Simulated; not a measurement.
# The cost of calculations on CH4GeOS

CH4GeOS has 8 atoms, and is taken here with a charge of −1 and with spin multiplicity 2. A run at the PBE0/def2-TZVPD level (213 basis functions) needed 7.8 s, on 2 threads of an Arm Neoverse V2.

Neighbour distances include: Ge–S 2.25 Å, Ge–O 1.79 Å, C–S 1.81 Å, O–H 0.96 Å. Single point with forces, run with an electronic-structure code. Settings: cc-pVTZ (193 functions); unrestricted. ωB97X-V took 14 s on 4 threads of an Arm Neoverse V2. Result: energy −2590.78855 hartree.

Another geometry was used too. Neighbour distances include: Ge–S 2.25 Å, Ge–O 1.78 Å, C–S 1.82 Å, O–H 0.97 Å. Single point, computed with an electronic-structure code. Settings: def2-TZVPD (213 functions); unrestricted; no search from other starts. PBE0 took 7.8 s on 2 threads of an Arm Neoverse V2. Result: energy −2590.52432 hartree.

The PBE0/def2-TZVPD run was launched with `dft run input.yaml --threads 2 --pin off --max-ram 5220MiB --events-out events.jsonl --progress --plain --runs-dir runs`.

Times are wall-clock times, each measured once on a shared host, where other jobs can slow it. The program was a development build of December 2026, and later builds may differ in speed. Unless noted, its times include a search for a lower state from other starts. The results hold for the settings shown, and need not be converged.
